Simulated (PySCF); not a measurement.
# C3H7ClGa: results and run times by method

C3H7ClGa has 12 atoms, and is taken here with a charge of +1 and with spin multiplicity 1. A run at the B3LYP-D3(BJ)/def2-TZVP level (220 basis functions) needed 13 s in PySCF, on 1 thread of an Arm Neoverse V1. Every run below took under a minute.

Neighbour distances: Ga–Cl 2.62 Å, C–Cl 1.85 Å, C–C 1.50 to 1.52 Å, C–H 1.10 to 1.11 Å. Single points, run with PySCF 2.14.0 (with in-house routines). Settings: def2-TZVP (220 functions); density fitting. Each run used 1 thread of an Arm Neoverse V1.
- B3LYP-D3(BJ): 13 s; energy −2503.51428 hartree, HOMO–LUMO gap 5.98 eV
- LC-ωPBE: 28 s; energy −2502.95121 hartree, HOMO–LUMO gap 11.00 eV
- PBE0-D3(BJ): 12 s; energy −2502.87593 hartree, HOMO–LUMO gap 6.40 eV

Times are wall-clock times, each measured once on a shared host, where other jobs can slow it. The results hold for the settings shown, and need not be converged.
